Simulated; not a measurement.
# The cost of calculations on SnSiH5OF

SnSiH5OF has 9 atoms, and is taken here as neutral and with spin multiplicity 1. A run at the r²SCAN-D4/def2-SVP level (97 basis functions) needed 1.4 s, on 1 thread of an Intel Xeon 6975P-C (Granite Rapids). Every run below took under ten seconds.

Neighbour distances include: Si–F 1.59 Å, Si–O 1.63 Å, Sn–H 1.83 Å, Si–H 1.45 Å. No bond of normal length joins SiH3OF and SnH2, which come within 2.58 Å. Single points, computed with an electronic-structure code. Each one ran with 1 thread of an Intel Xeon 6975P-C (Granite Rapids).

| Method | Basis | Energy (hartree) | HOMO–LUMO gap (eV) | Wall time | Notes |
| --- | --- | --- | --- | --- | --- |
| r²SCAN-D4 | def2-SVP (97 functions) | −681.65973 | 3.23 | 1.4 s | no search from other starts; core potential |
| HF | STO-3G (51 functions) | −6423.64609 | – | 0.46 s |  |

No ratio is drawn from the two times, since the runs differ in settings.

The r²SCAN-D4/def2-SVP run was launched with `dft run input.yaml --threads 1 --pin off --max-ram 2610MiB --events-out events.jsonl --progress --plain --runs-dir runs`.

Times are wall-clock times, each measured once on a shared host, where other jobs can slow it. The program was a development build of December 2026, and later builds may differ in speed. Unless noted, its times include a search for a lower state from other starts. Results belong to these settings; their convergence is not shown here.
